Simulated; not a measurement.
How long does CCSD(T) take for CH5NOSSi?

CH5NOSSi has 10 atoms, and is taken here as neutral and with spin multiplicity 1. A run at the CCSD(T)/def2-TZVPP level (247 basis functions) took 1.8 min, on 4 threads of an AMD EPYC 7B13 (Zen 3). Every run below took under five minutes.

Neighbour distances include: Si–O 1.69 Å, C–S 1.73 Å, Si–N 1.91 Å, C–N 1.28 Å. Single points, computed with an electronic-structure code. Each run used 4 threads of an AMD EPYC 7B13 (Zen 3).

Method     Basis                       Energy (hartree)  Correlation energy (hartree)  HOMO–LUMO gap (eV)  Dipole (D)  Wall time  Notes
PBE-D4     def2-TZVPP (247 functions)  −858.36143        –                             1.57                3.88        2.5 s      also forces
r²SCAN-D4  def2-TZVPP (247 functions)  −858.72208        –                             1.75                4.12        4.1 s      also forces
PBE0-D4    def2-TZVPP (247 functions)  −858.41571        –                             3.11                –           2.9 s
ωB97M-V    def2-TZVPP (247 functions)  −858.75646        –                             6.92                5.24        9.5 s      also forces
ωB97X-V    def2-TZVPP (247 functions)  −858.69161        –                             7.08                –           6.5 s
B2PLYP     def2-TZVPP (247 functions)  −858.48789        –                             –                   –           4.9 s      13 frozen orbitals
MP2        def2-QZVPP (461 functions)  −857.63297        −0.97275                      –                   –           22 s       13 frozen orbitals
CCSD(T)    def2-TZVPP (247 functions)  −857.62032        −0.98918                      –                   –           1.8 min    13 frozen orbitals

With matching settings and hardware, r²SCAN-D4/def2-TZVPP took about 1.6 times as long as PBE-D4/def2-TZVPP, and ωB97M-V/def2-TZVPP about 3.8 times. No ratio to PBE-D4/def2-TZVPP is drawn for the other higher levels, since the runs differ in settings.

The CCSD(T)/def2-TZVPP run was launched with:
    dft run in.yaml --threads 4 --pin off --events-out ev --progress --plain --max-ram 10444MiB

Times are wall-clock times, each measured once on a host shared with other jobs, which makes it rough. The times of the program are those of a development build of December 2026. Unless noted, its times include a search for a lower state from other starts. The results hold for the settings shown, and need not be converged.
